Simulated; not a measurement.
# How long does PBE0 take for C2H4Mg?

C2H4Mg (SMILES C=[CH][MgH]) has 7 atoms, and is taken here as neutral and with spin multiplicity 3, which need not be its ground state. A run at the PBE0/def2-TZVPD level (145 basis functions) finished in 32 s, on 1 thread of an AMD EPYC (Zen 3). Every run below took under a minute.

Neighbour distances: Mg–C 2.10 Å, C–C 1.34 Å, Mg–H 1.71 Å, C–H 1.10 Å. Single point, computed with an electronic-structure code. Settings: def2-TZVPD (145 functions); unrestricted. PBE0 took 32 s on 1 thread of an AMD EPYC (Zen 3). Result: energy −278.30598 hartree.

Another geometry was used too. Neighbour distances: Mg–C 2.08 Å, C–C 1.32 Å, Mg–H 1.66 Å, C–H 1.09 to 1.10 Å. Single point, computed with an electronic-structure code. Settings: def2-SVP (66 functions); unrestricted; no search from other starts. r²SCAN-D4 took 8.4 s on 1 thread of an AMD EPYC (Zen 3). Result: energy −278.27256 hartree.

The PBE0/def2-TZVPD run was launched with `dft run input.yaml --threads 1 --pin off --max-ram 2610MiB --events-out events.jsonl --progress --plain --runs-dir runs`.

Each time is the wall time of a single run on a host shared with other jobs, which makes it rough. The program was a development build of December 2026, and later builds may differ in speed. Unless noted, its times include a search for a lower state from other starts. The results hold for the settings shown, and need not be converged.
